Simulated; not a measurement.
# The cost of calculations on C5H13B

C5H13B has 19 atoms, and is taken here as neutral and with spin multiplicity 1. A run at the CCSD(T)/def2-TZVPP level (368 basis functions) took 6.5 s, on one NVIDIA H100 GPU and 4 threads of an AMD EPYC 7R13 (Zen 3).

Neighbour distances: C–C 1.52 Å, B–C 1.57 Å, C–H 1.09 to 1.10 Å. The geometry need not be a minimum. Single points, computed with an electronic-structure code.

| Method | Basis | Energy (hartree) | Correlation energy (hartree) | HOMO–LUMO gap (eV) | Wall time | Hardware | Notes |
| --- | --- | --- | --- | --- | --- | --- | --- |
| BLYP-D4 | def2-TZVPP (368 functions) | −223.18953 | – | – | 1.6 s | 1 × NVIDIA H100 + 4 threads, AMD EPYC 7R13 (Zen 3) |  |
| PBE-D4 | def2-TZVPP (368 functions) | −222.98165 | – | – | 1.6 s | 1 × NVIDIA H100 + 4 threads, AMD EPYC 7R13 (Zen 3) |  |
| B97M-V | def2-TZVPP (368 functions) | −223.33003 | – | – | 2.9 s | 1 × NVIDIA H100 + 4 threads, AMD EPYC 7R13 (Zen 3) |  |
| r²SCAN-D4 | def2-TZVPP (368 functions) | −223.16422 | – | – | 2.7 s | 1 × NVIDIA H100 + 4 threads, AMD EPYC 7R13 (Zen 3) |  |
| HF | STO-3G (43 functions) | −219.01252 | – | – | 0.20 s | 4 threads, AMD EPYC 7R13 (Zen 3) |  |
| B3LYP-D4 | def2-TZVPP (368 functions) | −223.34837 | – | – | 1.8 s | 1 × NVIDIA H100 + 4 threads, AMD EPYC 7R13 (Zen 3) |  |
| PBE0-D4 | def2-TZVPP (368 functions) | −223.03176 | – | 7.94 | 2.7 s | 1 × NVIDIA H100 + 4 threads, AMD EPYC 7R13 (Zen 3) |  |
| ωB97M-V | def2-TZVPP (368 functions) | −223.16690 | – | – | 2.6 s | 1 × NVIDIA H100 + 4 threads, AMD EPYC 7R13 (Zen 3) |  |
| PBE-QIDH | def2-TZVPP (368 functions) | −222.99227 | – | – | 2.5 s | 1 × NVIDIA H100 + 4 threads, AMD EPYC 7R13 (Zen 3) | 6 frozen orbitals |
| MP2 | def2-QZVPP (732 functions) | −222.75253 | −1.05016 | – | 4.6 s | 1 × NVIDIA H100 + 4 threads, AMD EPYC 7R13 (Zen 3) | 6 frozen orbitals |
| RPA@PBE | def2-TZVPP (368 functions) | −223.33732 | −1.69931 | – | 3.4 s | 1 × NVIDIA H100 + 4 threads, AMD EPYC 7R13 (Zen 3) | 6 frozen orbitals |
| CCSD(T) | def2-TZVPP (368 functions) | −222.79301 | −1.10124 | – | 6.5 s | 1 × NVIDIA H100 + 4 threads, AMD EPYC 7R13 (Zen 3) | 6 frozen orbitals |

No ratio to PBE-D4/def2-TZVPP is drawn for the higher levels, because of different settings or a GPU on a shared host.

The CCSD(T)/def2-TZVPP run was launched with `dft run in.yaml --threads 4 --pin off --events-out ev --progress --plain --max-ram 63488MiB --backend cuda --devices 0, --max-vram 37GiB`.

Each time is the wall time of a single run on a host shared with other jobs, which makes it rough. Other jobs may have used the GPU too. The times of the program are those of a development build of December 2026. Unless noted, its times include a search for a lower state from other starts. Results belong to these settings; their convergence is not shown here.
